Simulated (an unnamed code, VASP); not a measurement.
# How long does HSE06 take for Ba9Sr7O16?

The system is a periodic cell of composition Ba9Sr7O16. A run at the HSE06 level (64 atoms, 1×1×1 k mesh) took 6.7 min in the unnamed code, on 7 threads of an Arm Neoverse V2.

Cell: 64 atoms, space group P1, edges of 10.632 Å, angles of 90°, 18.78 Å³ per atom. Single point with forces, populations and analysis of states, run with the unnamed code. Settings: plane waves to 420 eV with PAW; a 1×1×1 k mesh; no spin polarisation. HSE06 took 6.7 min on 7 threads of an Arm Neoverse V2. Result: gap 3.38 eV, largest force 0.092 eV/Å.

The cell is the same as above. Single point with forces and stress, computed with VASP 6.6.1. Settings: plane waves to 600 eV with PAW (Ba_sv, O, Sr_sv); a 1×1×1 shifted k mesh; no spin polarisation. PBEsol result: gap 4.13 eV, pressure 1.4 GPa, largest force 0.098 eV/Å.

The HSE06 run was launched with `dft run in.yaml --threads 7 --pin off --max-ram 26600MiB --runs-dir r --events-out ev --progress --plain`.

Times are wall-clock times, each measured once on a host shared with other jobs, which makes it rough. The unnamed code was a development build of December 2026, and later builds may differ in speed. Gaps are read on the k mesh, which can miss the band edges. The results hold for the settings shown, and need not be converged.
